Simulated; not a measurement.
# Timings for CAlF: PBE, CCSDT(Q) and more

CAlF has 3 atoms, and is taken here as neutral and with spin multiplicity 1. A run at the CCSDT(Q)/cc-pVTZ level (94 basis functions) finished in 7.5 s, on one NVIDIA H100 GPU and 2 threads of an AMD EPYC 7R13 (Zen 3). Every run below took under a minute.

Neighbour distances: Al–F 1.64 Å, Al–C 1.94 Å. Single points, computed with an electronic-structure code.

| Method | Basis | Energy (hartree) | Correlation energy (hartree) | Wall time | Hardware | Notes |
| --- | --- | --- | --- | --- | --- | --- |
| PBE | cc-pVTZ (94 functions) | −380.01443 | – | 9.0 s | 1 thread, AMD EPYC 7R13 (Zen 3) | unrestricted |
| r²SCAN | cc-pVTZ (94 functions) | −380.20672 | – | 12 s | 1 thread, AMD EPYC 7R13 (Zen 3) | unrestricted |
| HF | cc-pVTZ (94 functions) | −379.16226 | – | 9.0 s | 1 thread, AMD EPYC 7R13 (Zen 3) | unrestricted |
| B3LYP | cc-pVTZ (94 functions) | −380.31545 | – | 9.5 s | 1 thread, AMD EPYC 7R13 (Zen 3) | unrestricted |
| PBE0 | cc-pVTZ (94 functions) | −380.03154 | – | 7.5 s | 1 thread, AMD EPYC 7R13 (Zen 3) | unrestricted |
| ωB97M-V | cc-pVTZ (94 functions) | −380.23315 | – | 24 s | 1 thread, AMD EPYC 7R13 (Zen 3) | unrestricted |
| B2PLYP | cc-pVTZ (94 functions) | −380.09321 | – | 10 s | 1 thread, AMD EPYC 7R13 (Zen 3) | 7 frozen orbitals; unrestricted |
| MP2 | aug-cc-pVDZ (73 functions) | −379.44260 | −0.36917 | 1.9 s | 1 thread, Arm Neoverse V2 | 7 frozen orbitals; also forces |
| RPA@PBE | cc-pVTZ (94 functions) | −379.82853 | −0.70300 | 13 s | 1 thread, AMD EPYC 7R13 (Zen 3) | 7 frozen orbitals; unrestricted |
| CCSD(T) | cc-pVTZ (94 functions) | −379.59863 | −0.48604 | 5.5 s | 1 thread, AMD EPYC 7R13 (Zen 3) | 7 frozen orbitals |
| CCSD(T) | def2-QZVPP (184 functions) | −379.65112 | −0.51906 | 28 s | 1 thread, Arm Neoverse V2 | 7 frozen orbitals |
| CCSDT(Q) | cc-pVTZ (94 functions) | −379.60746 | −0.49486 | 7.5 s | 1 × NVIDIA H100 + 2 threads, AMD EPYC 7R13 (Zen 3) | 7 frozen orbitals |

No ratio to PBE/cc-pVTZ is drawn for the higher levels, because of different hardware or settings or searches for a lower state. ⟨S²⟩ of the unrestricted determinant reaches 1.23, against 0.00 for a pure spin state. CCSDT(Q)/cc-pVTZ lies 8.83 millihartree below CCSD(T)/cc-pVTZ.

Neighbour distances: Al–F 1.64 Å, Al–C 1.94 Å. Single points, run with an electronic-structure code.

| Method | Basis | Energy (hartree) | Wall time | Hardware | Notes |
| --- | --- | --- | --- | --- | --- |
| PBE | def2-QZVPP (184 functions) | −380.04019 | 39 s | 1 thread, Arm Neoverse V1 | unrestricted |
| SC-NEVPT2(2,6) | cc-pVDZ (46 functions) | −379.41258 | 7.0 s | 1 thread, Arm Neoverse V2 | frozen core |

No cost ratio is given, since the runs differ in hardware and settings. ⟨S²⟩ of the unrestricted determinant reaches 1.01, against 0.00 for a pure spin state.

The CCSDT(Q)/cc-pVTZ run was launched with `dft run in.yaml --threads 2 --pin off --events-out ev --progress --plain --max-ram 23808MiB --backend cuda --devices 0, --max-vram 18GiB`.

Each time is the wall time of a single run on a shared host, where other jobs can slow it. Other jobs may have used the GPU too. The times of the program are those of a development build of December 2026. Unless noted, its times include a search for a lower state from other starts. Results belong to these settings; their convergence is not shown here.
